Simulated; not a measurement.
# C5H5NO2: results and run times by method

C5H5NO2 (SMILES Cc1ocnc1C=O) has 13 atoms, and is taken here as neutral and with spin multiplicity 1. A run at the CCSD(T)/def2-SVP level (137 basis functions) needed 82 s, on 2 threads of an Intel Xeon at 2.5 GHz (Skylake/Cascade Lake). Every run below took under five minutes.

Neighbour distances: C–O 1.21 to 1.35 Å, C–N 1.28 to 1.38 Å, C–C 1.37 to 1.47 Å, C–H 1.09 to 1.12 Å. Single points, computed with an electronic-structure code. Hardware for each run: 2 threads of an Intel Xeon at 2.5 GHz (Skylake/Cascade Lake).

| Method | Basis | Energy (hartree) | Correlation energy (hartree) | Wall time | Notes |
| --- | --- | --- | --- | --- | --- |
| MP2 | def2-TZVPP (318 functions) | −398.00585 | −1.44543 | 38 s | 8 frozen orbitals |
| CCSD(T) | def2-SVP (137 functions) | −397.35874 | −1.25540 | 82 s | 8 frozen orbitals |

No ratio is drawn from the two times, since the runs differ in settings.

Another geometry was used too. Neighbour distances: C–O 1.21 to 1.35 Å, C–N 1.28 to 1.38 Å, C–C 1.38 to 1.48 Å, C–H 1.07 to 1.10 Å. Single point, run with an electronic-structure code. Settings: def2-SVP (137 functions); no search from other starts. r²SCAN-D4 took 4.5 s on 2 threads of an Intel Xeon at 2.5 GHz (Skylake/Cascade Lake). Result: energy −398.21220 hartree, HOMO–LUMO gap 3.76 eV.

The CCSD(T)/def2-SVP run was launched with `dft run input.yaml --threads 2 --pin off --max-ram 5220MiB --events-out events.jsonl --progress --plain --runs-dir runs`.

Times are wall-clock times, each measured once on a host shared with other jobs, which makes it rough. The times of the program are those of a development build of December 2026. Unless noted, its times include a search for a lower state from other starts. The results hold for the settings shown, and need not be converged.
